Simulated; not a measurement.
# Timings for C2H4BFO: BLYP, CCSD(T) and more

C2H4BFO (SMILES BC=C(O)F) has 9 atoms, and is taken here as neutral and with spin multiplicity 1. A run at the CCSD(T)/def2-TZVPP level (211 basis functions) finished in 3.5 min, on 2 threads of an Intel Xeon at 2.5 GHz. Every run below took under five minutes.

Neighbour distances include: C–F 1.32 Å, C–O 1.32 Å, C–C 1.34 Å, B–C 1.51 Å. Single points, run with an electronic-structure code. Each run used 2 threads of an Intel Xeon at 2.5 GHz.

| Method | Basis | Energy (hartree) | Correlation energy (hartree) | HOMO–LUMO gap (eV) | Dipole (D) | Wall time | Notes |
| --- | --- | --- | --- | --- | --- | --- | --- |
| BLYP-D4 | def2-TZVPP (211 functions) | −278.56845 | – | 4.06 | – | 13 s |  |
| revPBE-D4 | def2-TZVPP (211 functions) | −278.55140 | – | 4.11 | – | 12 s |  |
| B97M-V | def2-TZVPP (211 functions) | −278.57597 | – | 4.59 | – | 25 s |  |
| r²SCAN-D4 | def2-TZVPP (211 functions) | −278.48052 | – | 4.55 | 3.25 | 20 s | also forces |
| HF | aug-cc-pVTZ (322 functions) | −277.12977 | – | – | – | 64 s | unrestricted |
| HSE06-D4 | def2-TZVPP (211 functions) | −278.30408 | – | 5.34 | – | 17 s |  |
| LC-ωPBE | def2-TZVPP (211 functions) | −278.44205 | – | 10.93 | – | 14 s |  |
| PBE0-D4 | def2-TZVPP (211 functions) | −278.31791 | – | 6.12 | – | 11 s |  |
| B2PLYP | def2-TZVPP (211 functions) | −278.42233 | – | – | – | 23 s | 5 frozen orbitals |
| MP2 | def2-QZVPP (405 functions) | −278.11980 | −0.96855 | – | – | 68 s | 5 frozen orbitals |
| RPA@PBE | def2-TZVPP (211 functions) | −278.50806 | −1.42713 | – | – | 13 s | 5 frozen orbitals |
| CCSD(T) | def2-TZVPP (211 functions) | −278.09800 | −0.95921 | – | – | 3.5 min | 5 frozen orbitals |

With matching settings and hardware, B2PLYP/def2-TZVPP took about as long as B97M-V/def2-TZVPP, RPA@PBE/def2-TZVPP about 0.52 times as long and CCSD(T)/def2-TZVPP about 8.4 times as long. A ratio under one can come from fewer iterations or a quieter host. No ratio to B97M-V/def2-TZVPP is drawn for HSE06-D4/def2-TZVPP, LC-ωPBE/def2-TZVPP or MP2/def2-QZVPP, because of different settings or possibly different loads on the hosts.

The CCSD(T)/def2-TZVPP run was launched with `dft run in.yaml --threads 2 --pin off --events-out ev --progress --plain --max-ram 4352MiB`.

Each time is the wall time of a single run on a shared host, where other jobs can slow it. The program was a development build of December 2026, and later builds may differ in speed. Unless noted, its times include a search for a lower state from other starts. Results belong to these settings; their convergence is not shown here.
